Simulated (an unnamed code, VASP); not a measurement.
# Timings for Ir3ZnN: r²SCAN

The system is a crystal of composition Ir3ZnN. A relaxation of cell and atoms at the r²SCAN level (5 atoms, 6×6×6 k mesh) needed 31 s in the unnamed code, on 1 thread of an Arm Neoverse V2.

Starting cell: 5 atoms, space group Pm-3m, edges of 3.917 Å, angles of 90°, 12.02 Å³ per atom. Relaxation of cell and atoms, computed with the unnamed code. Settings: plane waves to 500 eV with PAW; a 6×6×6 k mesh; no spin polarisation. r²SCAN took 31 s on 1 thread of an Arm Neoverse V2. Result: relaxed volume 13.22 Å³/atom, no gap.

Another cell: 5 atoms, space group Pm-3m, edges of 3.906 Å, angles of 90°, 11.92 Å³ per atom. Single point, run with VASP 6.6.1. Settings: plane waves to 600 eV with PAW (Ir, N, Zn); a 7×7×7 k mesh; no spin polarisation; revPBE. Result: no gap, pressure 48.4 GPa.

The r²SCAN run was launched with `dft run input.yaml --threads 1 --pin off --max-ram 2560MiB --backend cpu --events-out ev --progress --plain --runs-dir out`.

Each time is the wall time of a single run on a shared host, where other jobs can slow it. The times of the unnamed code are those of a development build of December 2026. Results belong to these settings; their convergence is not shown here.
